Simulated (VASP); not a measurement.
Mg4Zr3Si2: results and run times by method

The system is a crystal of composition Mg4Zr3Si2. A run at the r²SCAN level (9 atoms, 3×3×4 k mesh) needed 5.4 min in VASP, with 1 MPI rank on an AMD EPYC (Zen 5). Every run below took under ten minutes.

Cell: 9 atoms, space group P-62m, edges of 6.625, 6.625 and 4.138 Å, angles of 90°, 90° and 60°, 17.48 Å³ per atom. Single points with forces and stress, computed with VASP 6.6.1. Settings: a 3×3×4 k mesh; no spin polarisation. Each one ran with 1 MPI rank on an AMD EPYC (Zen 5).

Method  Basis                        Gap (eV)  Pressure (GPa)  Largest force (eV/Å)  Wall time
RPBE    PAW (Mg, Si, Zr_sv), 600 eV  none      13.9            1.004                 92 s
r²SCAN  PAW (Mg, Si, Zr_sv), 660 eV  none      11.1            0.970                 5.4 min

No ratio is drawn from the two times, since the runs differ in settings. The forces show that the atoms are well away from equilibrium. The time of r²SCAN includes a first step with PBE, which took 87 s.

Each step of the r²SCAN run was launched with:
    mpirun -np 1 vasp_std > vasp.out

Times are wall-clock times, each measured once on a host shared with other jobs, which makes it rough. The results hold for the settings shown, and need not be converged.
